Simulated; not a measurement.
# Timings for CH5AlOS: r²SCAN and r²SCAN0

CH5AlOS has 9 atoms, and is taken here with a charge of +1 and with spin multiplicity 2. A run at the r²SCAN0-D4/def2-TZVPP level (216 basis functions) needed 49 s, on 2 threads of an Arm Neoverse V2. Every run below took under a minute.

Neighbour distances: C–S 2.25 Å, O–H 1.21 Å. No bond of normal length joins its 7 pieces, which come within 1.36 Å. The geometry need not be a minimum. Single point with forces, computed with an electronic-structure code. Settings: def2-TZVPP (216 functions); unrestricted. r²SCAN0-D4 took 49 s on 2 threads of an Arm Neoverse V2. Result: energy −756.31065 hartree.

Another geometry was used too. Neighbour distances include: Al–S 2.08 Å, C–S 1.65 Å, Al–O 1.82 Å, Al–C 2.40 Å. The geometry need not be a minimum. Single point, run with an electronic-structure code. Settings: def2-TZVP (166 functions); unrestricted. r²SCAN took 27 s on 2 threads of an Arm Neoverse V2. Result: energy −756.55284 hartree.

The r²SCAN0-D4/def2-TZVPP run was launched with `dft run in.yaml --threads 2 --pin off --events-out ev --progress --plain --max-ram 4352MiB`.

Times are wall-clock times, each measured once on a shared host, where other jobs can slow it. The program was a development build of December 2026, and later builds may differ in speed. Unless noted, its times include a search for a lower state from other starts. The results hold for the settings shown, and need not be converged.
